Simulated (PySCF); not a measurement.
How long does PBE0 take for C5H10F2Si?

C5H10F2Si (SMILES FC(F)C1CCC[SiH2]1) has 18 atoms, and is taken here as neutral and with spin multiplicity 1. An NMR calculation at the PBE0/pcSseg-1 level (193 basis functions) took 41 s in PySCF, on 1 thread of an Arm Neoverse V1. Every run below took under a minute.

Neighbour distances include: Si–C 1.91 to 1.92 Å, C–F 1.36 Å, C–C 1.51 to 1.53 Å, Si–H 1.46 Å. NMR calculations, run with PySCF 2.14.0 (with in-house routines). Settings: density fitting. Each run used 1 thread of an Arm Neoverse V1.

Method  Basis                     Mean C shielding (ppm)  Mean H shielding (ppm)  HOMO–LUMO gap (eV)  Wall time  Notes
PBE     pcseg-1 (166 functions)   141.5                   29.07                   7.02                14 s       continuum solvent, benzene
B3LYP   MINI (54 functions)       181.5                   28.71                   9.66                5.8 s
PBE0    pcSseg-1 (193 functions)  139.8                   29.17                   9.25                41 s       also field gradients and fields on a grid

No ratio to PBE/pcseg-1 is drawn for B3LYP/MINI or PBE0/pcSseg-1, since the runs differ in settings.

Each time is the wall time of a single run on a shared host, where other jobs can slow it. Results belong to these settings; their convergence is not shown here.
